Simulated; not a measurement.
# How long does PBE0 take for B9N9?

B9N9 has 18 atoms, and is taken here with a charge of +1 and with spin multiplicity 2. A run at the PBE0-D4/def2-SVP level (252 basis functions) finished in 69 s, on 4 threads of an Arm Neoverse V2.

Neighbour distances: B–N 1.32 Å. Single points, computed with an electronic-structure code. Settings: def2-SVP (252 functions); unrestricted; no search from other starts. Each run used 4 threads of an Arm Neoverse V2.

| Method | Energy (hartree) | Wall time | Notes |
| --- | --- | --- | --- |
| PBE-D4 | −715.28362 | 42 s | started from an earlier run |
| PBE0-D4 | −715.28809 | 69 s |  |

No ratio is drawn from the two times, since the runs differ in settings.

The PBE0-D4 run was launched with `dft run in.yaml --threads 4 --pin off --events-out ev --progress --plain --max-ram 6963MiB`.

Times are wall-clock times, each measured once on a host shared with other jobs, which makes it rough. The program was a development build of December 2026, and later builds may differ in speed. Results belong to these settings; their convergence is not shown here.
